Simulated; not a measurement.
# CuGa11HO18: results and run times by method

The system is a supercell of composition CuGa11HO18. A run at the HSE06 level (31 atoms, 1×1×1 shifted k mesh) took 56 s, on one NVIDIA H100 GPU and 2 threads of an AMD EPYC 7R13 (Zen 3), building on an earlier run.

Cell: 31 atoms, edges of 9.250, 5.877 and 6.416 Å, angles of 103.3°, 103.9° and 90°, 10.61 Å³ per atom. Single points with forces, computed with an electronic-structure code. Settings: a 1×1×1 shifted k mesh; spin-polarised; total moment held. Hardware for each run: one NVIDIA H100 GPU and 2 threads of an AMD EPYC 7R13 (Zen 3).

| Method | Basis | Gap (eV) | Largest force (eV/Å) | Net moment (μB) | Wall time | Notes |
| --- | --- | --- | --- | --- | --- | --- |
| LDA | PAW (an earlier set), 420 eV | 0.16 | 0.397 | 1.00 | 18 s |  |
| PBE | PAW (an earlier set), 550 eV | 0.37 | 0.009 | 1.00 | 10 s |  |
| r²SCAN | PAW (an earlier set), 500 eV | 0.99 | 0.317 | 1.00 | 14 s |  |
| HSE06 | PAW (an earlier set), 420 eV | 3.88 | 0.506 | 1.00 | 56 s | started from an earlier run; also populations, field gradients and analysis of states |

No ratio to PBE is drawn for r²SCAN or HSE06, since the runs differ in settings. The gap is 3.72 eV wider with HSE06 than with LDA. At one k point in this cell, the results of HSE06 may be off.

Times are wall-clock times, each measured once on a shared host, where other jobs can slow it. Other jobs may have used the GPU too. The times of the program are those of a development build of December 2026. With spin, its times can include a search for a lower state. Gaps lie between the cell's highest filled and lowest empty level on the k mesh. The 1×1×1 mesh is coarse, and a denser one would cost more. Results belong to these settings; their convergence is not shown here.
